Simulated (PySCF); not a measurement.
# What PBE and B3LYP cost for C8H8N2

C8H8N2 (SMILES Cc1nc2ccccc2[nH]1) has 18 atoms, and is taken here as neutral and with spin multiplicity 1. An NMR calculation at the B3LYP/pcSseg-1 level (210 basis functions) needed 49 s in PySCF, on 1 thread of an Intel Xeon Platinum 8259CL (Cascade Lake).

Neighbour distances: C–N 1.30 to 1.37 Å, C–C 1.38 to 1.48 Å, N–H 1.01 Å, C–H 1.08 to 1.09 Å. NMR calculations, computed with PySCF 2.14.0 (with in-house routines). Settings: pcSseg-1 (210 functions); density fitting. Each one ran with 1 thread of an Intel Xeon Platinum 8259CL (Cascade Lake).

| Method | Mean C shielding (ppm) | Mean H shielding (ppm) | HOMO–LUMO gap (eV) | Wall time | Notes |
| --- | --- | --- | --- | --- | --- |
| PBE | 66.3 | 25.91 | 4.27 | 81 s |  |
| B3LYP | 62.5 | 26.10 | 5.67 | 49 s |  |
| PBE0 | 68.3 | 25.90 | 6.06 | 78 s | also fields on a grid |

On like hardware and at like settings, B3LYP took about 0.61 times as long as PBE. A ratio under one can come from fewer iterations or a quieter host. No ratio to PBE is drawn for PBE0, since the runs differ in settings.

Each time is the wall time of a single run on a host shared with other jobs, which makes it rough. Results belong to these settings; their convergence is not shown here.
